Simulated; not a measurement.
# The cost of calculations on Si2TeClF

Si2TeClF (SMILES F[Si][Si](Cl)=[Te]) has 5 atoms, and is taken here as neutral and with spin multiplicity 1. A run at the r²SCAN-D4/def2-SVP level (94 basis functions) took 3.9 s, on 1 thread of an AMD EPYC 7R43 (Zen 3). Every run below took under ten seconds.

Neighbour distances: Si–Te 2.37 Å, Si–Cl 2.10 Å, Si–Si 2.28 Å, Si–F 1.65 Å. Single points, computed with an electronic-structure code. Each run used 1 thread of an AMD EPYC 7R43 (Zen 3).

| Method | Basis | Energy (hartree) | HOMO–LUMO gap (eV) | Wall time | Notes |
| --- | --- | --- | --- | --- | --- |
| r²SCAN-D4 | def2-SVP (94 functions) | −1406.68750 | 0.86 | 3.9 s | no search from other starts; core potential |
| HF | STO-3G (59 functions) | −7670.99226 | – | 1.3 s |  |

No ratio is drawn from the two times, since the runs differ in settings.

The r²SCAN-D4/def2-SVP run was launched with `dft run input.yaml --threads 1 --pin off --max-ram 2610MiB --events-out events.jsonl --progress --plain --runs-dir runs`.

Each time is the wall time of a single run on a host shared with other jobs, which makes it rough. The times of the program are those of a development build of December 2026. Unless noted, its times include a search for a lower state from other starts. The results hold for the settings shown, and need not be converged.
